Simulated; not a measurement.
# AlSiH4OCl at 12 levels of theory: results, times and hardware

AlSiH4OCl has 8 atoms, and is taken here as neutral and with spin multiplicity 1. A run at the CCSD(T)/def2-TZVPP level (213 basis functions) took 43 s, on 4 threads of an Arm Neoverse V2. Every run below took under a minute.

Neighbour distances: Al–Cl 2.08 Å, Al–O 1.60 Å, Si–H 1.48 to 1.52 Å. No bond of normal length joins AlOCl and SiH4, which come within 1.97 Å. The geometry need not be a minimum. Single points, computed with an electronic-structure code. Hardware for each run: 4 threads of an Arm Neoverse V2.

| Method | Basis | Energy (hartree) | Correlation energy (hartree) | HOMO–LUMO gap (eV) | Wall time | Notes |
| --- | --- | --- | --- | --- | --- | --- |
| BLYP-D4 | def2-TZVPP (213 functions) | −1069.85986 | – | – | 1.4 s |  |
| PBE-D4 | def2-TZVPP (213 functions) | −1069.30226 | – | – | 1.4 s |  |
| B97M-V | def2-TZVPP (213 functions) | −1069.57839 | – | – | 6.0 s |  |
| r²SCAN-D4 | def2-TZVPP (213 functions) | −1069.73510 | – | – | 3.2 s |  |
| HF | STO-3G (36 functions) | −1055.34059 | – | – | 0.10 s |  |
| B3LYP-D4 | def2-TZVPP (213 functions) | −1069.92896 | – | – | 2.1 s |  |
| PBE0-D4 | def2-TZVPP (213 functions) | −1069.38134 | – | 5.19 | 2.4 s |  |
| ωB97M-V | def2-TZVPP (213 functions) | −1069.76085 | – | – | 6.0 s |  |
| B2PLYP | def2-TZVPP (213 functions) | −1069.44161 | – | – | 3.6 s | 16 frozen orbitals |
| MP2 | def2-QZVPP (387 functions) | −1068.37480 | −0.70918 | – | 12 s | 16 frozen orbitals |
| RPA@PBE | def2-TZVPP (213 functions) | −1068.67404 | −1.10778 | – | 3.8 s | 16 frozen orbitals |
| CCSD(T) | def2-TZVPP (213 functions) | −1068.35317 | −0.72039 | – | 43 s | 16 frozen orbitals |

With matching settings and hardware, B2PLYP/def2-TZVPP took about 2.5 times as long as PBE-D4/def2-TZVPP, RPA@PBE/def2-TZVPP about 2.6 times and CCSD(T)/def2-TZVPP about 30 times. No ratio to PBE-D4/def2-TZVPP is drawn for MP2/def2-QZVPP, since the runs differ in settings.

The CCSD(T)/def2-TZVPP run was launched with `dft run in.yaml --threads 4 --pin off --events-out ev --progress --plain --max-ram 9574MiB`.

Times are wall-clock times, each measured once on a shared host, where other jobs can slow it. The times of the program are those of a development build of December 2026. Unless noted, its times include a search for a lower state from other starts. Results belong to these settings; their convergence is not shown here.
